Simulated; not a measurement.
# What r²SCAN and CCSD(T) cost for ZnSiNH4

ZnSiNH4 (SMILES [NH2+]=[SiH][ZnH]) has 7 atoms, and is taken here with a charge of +1 and with spin multiplicity 1. A run at the CCSD(T)/def2-TZVP level (140 basis functions) took 44 s, on 1 thread of an Intel Xeon Platinum 8259CL (Cascade Lake). Every run below took under a minute.

Neighbour distances include: Zn–Si 2.46 Å, Si–N 1.67 Å, Zn–H 1.53 Å, Si–H 1.49 Å. Single points, run with an electronic-structure code. Hardware for each run: 1 thread of an Intel Xeon Platinum 8259CL (Cascade Lake).
- PBE0 (def2-TZVPD, 167 functions; also forces): 8.7 s; energy −2125.38366 hartree, HOMO–LUMO gap 5.14 eV
- CCSD(T) (def2-TZVP, 140 functions; 11 frozen orbitals): 44 s; energy −2124.25998 hartree, correlation energy −0.94418 hartree

No ratio is drawn from the two times, since the runs differ in settings.

Another geometry was used too. Neighbour distances include: Zn–Si 2.48 Å, Si–N 1.69 Å, Zn–H 1.50 Å, Si–H 1.47 Å. Single point, run with an electronic-structure code. Settings: def2-SVP (83 functions); no search from other starts. r²SCAN-D4 took 2.4 s on 1 thread of an Intel Xeon Platinum 8259CL (Cascade Lake). Result: energy −2125.31729 hartree, HOMO–LUMO gap 3.71 eV.

The CCSD(T)/def2-TZVP run was launched with `dft run input.yaml --threads 1 --pin off --max-ram 2610MiB --events-out events.jsonl --progress --plain --runs-dir runs`.

Times are wall-clock times, each measured once on a shared host, where other jobs can slow it. The program was a development build of December 2026, and later builds may differ in speed. Unless noted, its times include a search for a lower state from other starts. Results belong to these settings; their convergence is not shown here.
